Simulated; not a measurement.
# GaAlSiNH3 at 2 levels of theory: results, times and hardware

GaAlSiNH3 has 7 atoms, and is taken here as neutral and with spin multiplicity 1. A run at the r²SCAN-D4/def2-SVP level (97 basis functions) finished in 3.6 s, on 1 thread of an Intel Xeon Platinum 8259CL (Cascade Lake).

Neighbour distances include: Ga–Al 2.86 Å, Ga–N 2.02 Å, Al–Si 2.75 Å, Si–N 1.62 Å. Single points, computed with an electronic-structure code. Each run used 1 thread of an Intel Xeon Platinum 8259CL (Cascade Lake).

| Method | Basis | Energy (hartree) | Wall time | Notes |
| --- | --- | --- | --- | --- |
| r²SCAN-D4 | def2-SVP (97 functions) | −2512.78125 | 3.6 s | no search from other starts |
| HF | STO-3G (44 functions) | −2480.90183 | 4.2 s |  |

No ratio is drawn from the two times, since the runs differ in settings.

The r²SCAN-D4/def2-SVP run was launched with `dft run input.yaml --threads 1 --pin off --max-ram 2610MiB --events-out events.jsonl --progress --plain --runs-dir runs`.

Each time is the wall time of a single run on a host shared with other jobs, which makes it rough. The times of the program are those of a development build of December 2026. Unless noted, its times include a search for a lower state from other starts. The results hold for the settings shown, and need not be converged.
